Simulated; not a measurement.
# How long does CCSD(T) take for C3H7BSi?

C3H7BSi has 12 atoms, and is taken here as neutral and with spin multiplicity 1. A run at the CCSD(T)/def2-TZVPP level (264 basis functions) took 77 s, on 4 threads of an Intel Xeon Platinum 8488C (Sapphire Rapids).

Neighbour distances include: B–Si 1.89 Å, C–C 1.34 to 1.43 Å, B–C 1.48 Å, Si–H 1.49 Å. Single points, computed with an electronic-structure code. Each run used 4 threads of an Intel Xeon Platinum 8488C (Sapphire Rapids).

| Method | Basis | Energy (hartree) | Correlation energy (hartree) | HOMO–LUMO gap (eV) | Dipole (D) | Wall time | Notes |
| --- | --- | --- | --- | --- | --- | --- | --- |
| PBE-D4 | def2-TZVPP (264 functions) | −432.49148 | – | 1.74 | 1.18 | 2.3 s | also forces |
| r²SCAN-D4 | def2-TZVPP (264 functions) | −432.71953 | – | 1.91 | 1.22 | 3.2 s | also forces |
| B3LYP-D4 | def2-TZVPP (264 functions) | −432.88754 | – | 2.78 | 1.22 | 3.3 s | also forces |
| PBE0-D4 | def2-TZVPP (264 functions) | −432.53381 | – | 3.09 | – | 2.2 s |  |
| ωB97X-V | def2-TZVPP (264 functions) | −432.73527 | – | 6.71 | – | 5.5 s |  |
| B2PLYP | def2-TZVPP (264 functions) | −432.57624 | – | – | – | 5.0 s | 9 frozen orbitals |
| MP2 | def2-QZVPP (508 functions) | −432.02282 | −0.76182 | – | – | 21 s | 9 frozen orbitals |
| CCSD(T) | def2-TZVPP (264 functions) | −432.05055 | −0.80452 | – | – | 77 s | 9 frozen orbitals |

On like hardware and at like settings, r²SCAN-D4/def2-TZVPP took about 1.4 times as long as PBE-D4/def2-TZVPP, and B3LYP-D4/def2-TZVPP about 1.4 times. No ratio to PBE-D4/def2-TZVPP is drawn for the other higher levels, since the runs differ in settings.

The CCSD(T)/def2-TZVPP run was launched with `dft run in.yaml --threads 4 --pin off --events-out ev --progress --plain --max-ram 10444MiB`.

Each time is the wall time of a single run on a shared host, where other jobs can slow it. The program was a development build of December 2026, and later builds may differ in speed. Unless noted, its times include a search for a lower state from other starts. Results belong to these settings; their convergence is not shown here.
